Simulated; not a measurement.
# How long does r²SCAN take for Sc2IrCu?

The system is a crystal of composition Sc2IrCu. A relaxation of cell and atoms at the r²SCAN level (4 atoms, 12×12×12 k mesh) took 42 s, on 1 thread of an Intel Xeon 6975P-C (Granite Rapids). Every run below took under a minute.

Starting cell: 4 atoms, space group Fm-3m, edges of 4.565 Å, angles of 60°, 16.81 Å³ per atom. Relaxations of cell and atoms, run with an electronic-structure code. Settings: a 12×12×12 k mesh; no spin polarisation.

| Method | Basis | Relaxed volume (Å³/atom) | Gap (eV) | Wall time | Hardware |
| --- | --- | --- | --- | --- | --- |
| PBE | PAW, 420 eV | 17.02 | none | 44 s | 1 thread, Arm Neoverse V1 |
| r²SCAN | PAW, 500 eV | 16.72 | none | 42 s | 1 thread, Intel Xeon 6975P-C (Granite Rapids) |

No cost ratio is given, since the runs differ in hardware and settings.

The r²SCAN run was launched with `dft run input.yaml --threads 1 --pin off --max-ram 2560MiB --backend cpu --events-out ev --progress --plain --runs-dir out`.

Times are wall-clock times, each measured once on a host shared with other jobs, which makes it rough. The program was a development build of December 2026, and later builds may differ in speed. The results hold for the settings shown, and need not be converged.
